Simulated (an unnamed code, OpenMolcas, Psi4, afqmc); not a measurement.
# GeH3O at 18 levels of theory: results, times and hardware

GeH3O (SMILES [O][GeH3]) has 5 atoms, and is taken here as neutral and with spin multiplicity 2.

Neighbour distances: Ge–O 1.79 Å, Ge–H 1.54 Å. Single points, computed with the unnamed code. Settings: unrestricted. Hardware for each run: 1 thread of an Arm Neoverse V1.

| Method | Basis | Energy (hartree) | Correlation energy (hartree) | Wall time | Notes |
| --- | --- | --- | --- | --- | --- |
| PBE | STO-3G (26 functions) | −2128.49678 | – | 6.9 s |  |
| revPBE | STO-3G (26 functions) | −2128.76438 | – | 7.5 s |  |
| r²SCAN | STO-3G (26 functions) | −2129.01487 | – | 30 s |  |
| HF | STO-3G (26 functions) | −2127.32179 | – | 0.42 s |  |
| HSE06 | STO-3G (26 functions) | −2128.67443 | – | 8.7 s |  |
| PBE0 | STO-3G (26 functions) | −2128.68089 | – | 6.0 s |  |
| r²SCAN0 | STO-3G (26 functions) | −2129.05476 | – | 27 s |  |
| B2PLYP | STO-3G (26 functions) | −2128.53375 | – | 6.9 s | 10 frozen orbitals |
| MP2 | STO-3G (26 functions) | −2127.37454 | −0.05275 | 0.46 s | 10 frozen orbitals |
| RPA@PBE | STO-3G (26 functions) | −2127.43293 | −0.20012 | 11 s | 10 frozen orbitals |
| CCSD(T) | STO-3G (26 functions) | −2127.40079 | −0.07900 | 0.75 s | 10 frozen orbitals |
| CCSD(T) | def2-TZVP (97 functions) | −2152.44700 | −0.48024 | 1.9 min | 10 frozen orbitals |
| CCSDT | STO-3G (26 functions) | −2127.40127 | −0.07949 | 2.7 s | 10 frozen orbitals |
| CCSDT(Q) | STO-3G (26 functions) | −2127.40132 | −0.07953 | 3.9 s | 10 frozen orbitals |
| full CI | STO-3G (26 functions) | −2127.40132 | – | 1.8 min | 10 frozen orbitals |

No ratio to PBE/STO-3G is drawn for the higher levels, because of different settings or searches for a lower state. CCSDT(Q)/STO-3G lies 0.53 millihartree below CCSD(T)/STO-3G.

The geometry is the same as above. Single points, run with Psi4 1.11. Settings: unrestricted.

| Method | Basis | Energy (hartree) | Correlation energy (hartree) | Dipole (D) | Notes |
| --- | --- | --- | --- | --- | --- |
| SVWN5 | def2-TZVP (97 functions) | −2150.25990 | – | 2.40 |  |
| r²SCAN | def2-TZVP (97 functions) | −2153.93810 | – | 2.04 | also forces |
| HF | def2-TZVP (97 functions) | −2151.96675 | – | 2.11 |  |
| ωB97X-V | def2-TZVP (97 functions) | −2153.76609 | – | 2.04 |  |
| B2PLYP | def2-TZVP (97 functions) | −2153.56014 | – | – | 10 frozen orbitals; density fitting for correlation |
| MP2 | def2-TZVP (97 functions) | −2152.40574 | −0.43899 | – | 10 frozen orbitals |
| MP3 | def2-TZVP (97 functions) | −2152.41995 | −0.45320 | – | 10 frozen orbitals |
| CCSD(T) | cc-pVDZ (56 functions) | −2169.36498 | −0.30262 | – | 10 frozen orbitals; sfX2C |

The geometry is the same as above. Single points, computed with OpenMolcas 26.06. Settings: def2-TZVP (97 functions); unrestricted. Hardware for each run: 1 thread of an Arm Neoverse V1.

| Method | Energy (hartree) | Dipole (D) | Notes |
| --- | --- | --- | --- |
| PBE | −2153.58094 | 2.13 | also forces |
| r²SCAN | −2153.93814 | 2.04 |  |
| HF | −2151.96675 | 2.11 | also forces |
| PBE0 | −2153.63817 | 2.04 | also forces |

At the same numerical settings on the same kind of machine, PBE0 took about as long as PBE. No ratio to PBE is drawn for r²SCAN, since the runs differ in settings.

Another geometry was used too. Neighbour distances: Ge–O 2.18 Å, Ge–H 1.54 Å. The geometry need not be a minimum. Single point, computed with afqmc (an in-house AFQMC program). Settings: cc-pVDZ (56 functions); unrestricted; 13 correlated electrons; integrals made beforehand. AFQMC/HF (phaseless, with the HF trial state; statistical error 2.22 millihartree) result: energy −2152.15785 hartree.

The AFQMC/HF/cc-pVDZ run was launched with `afqmc ham --method phaseless --trial hf --walkers 120 --populations 1 --least-time 40 --time-step 0.005 --steps-per-block 20 --equilibration-blocks 112 --max-blocks 600 --target-error 0.00129 --factor-cut 1e-05 --start spin_pure --seed 1139 --taylor-order 6`.

Times are wall-clock times, each measured once on a shared host, where other jobs can slow it. The unnamed code was a development build of December 2026, and later builds may differ in speed. Unless noted, its times include a search for a lower state from other starts. The results hold for the settings shown, and need not be converged.
